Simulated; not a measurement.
# The cost of calculations on OsO4

The system is a crystal of composition OsO4. A run at the HSE06 level (5 atoms, 4×4×4 k mesh) finished in 49 s, on 4 threads of an Arm Neoverse N1.

Cell: 5 atoms, space group I-42m, edges of 5.036, 5.036 and 4.340 Å, angles of 115.5°, 115.5° and 51°, 15.04 Å³ per atom. Single points with forces and stress, run with an electronic-structure code. Settings: no spin polarisation.
- PBE (plane waves to 420 eV with PAW; 4×4×4 mesh): 2.4 s on 4 threads of an Arm Neoverse N1; gap 3.28 eV, pressure 6.6 GPa, largest force 0.686 eV/Å
- r²SCAN (plane waves to 500 eV with PAW; 6×6×6 mesh; also bands on a path): 8.4 s on 4 threads of an Arm Neoverse V2; gap 3.52 eV, pressure 0.9 GPa, largest force 0.054 eV/Å
- HSE06 (plane waves to 420 eV with PAW; 4×4×4 mesh): 49 s on 4 threads of an Arm Neoverse N1; gap 4.51 eV, pressure −1.7 GPa, largest force 0.957 eV/Å
- PBE0 (plane waves to 420 eV with PAW; 4×4×4 mesh; also bands on a path): 31 s on 4 threads of an Intel Xeon 6975P-C (Granite Rapids); gap 5.28 eV, pressure −1.8 GPa, largest force 0.966 eV/Å

At the same numerical settings on the same kind of machine, HSE06 took about 20 times as long as PBE. No ratio to PBE is drawn for r²SCAN or PBE0, since the runs differ in hardware and settings. The gap is 1.23 eV wider with HSE06 than with PBE.

Starting cell: 5 atoms, space group I-42m, edges of 5.195, 5.195 and 4.588 Å, angles of 116.2°, 116.2° and 52.4°, 17.09 Å³ per atom. Relaxation of cell and atoms, computed with an electronic-structure code. Settings: plane waves to 500 eV with PAW; a 6×6×6 k mesh; no spin polarisation. r²SCAN+rVV10 took 63 s on 4 threads of an Intel Xeon 6975P-C (Granite Rapids). Result: relaxed volume 15.04 Å³/atom, gap 3.52 eV.

The HSE06 run was launched with `dft run input.yaml --threads 4 --pin off --max-ram 4608MiB --backend cpu --events-out ev --progress --plain --runs-dir out`.

Each time is the wall time of a single run on a shared host, where other jobs can slow it. The times of the program are those of a development build of December 2026. Gaps are read on the k mesh, which can miss the band edges. The results hold for the settings shown, and need not be converged.
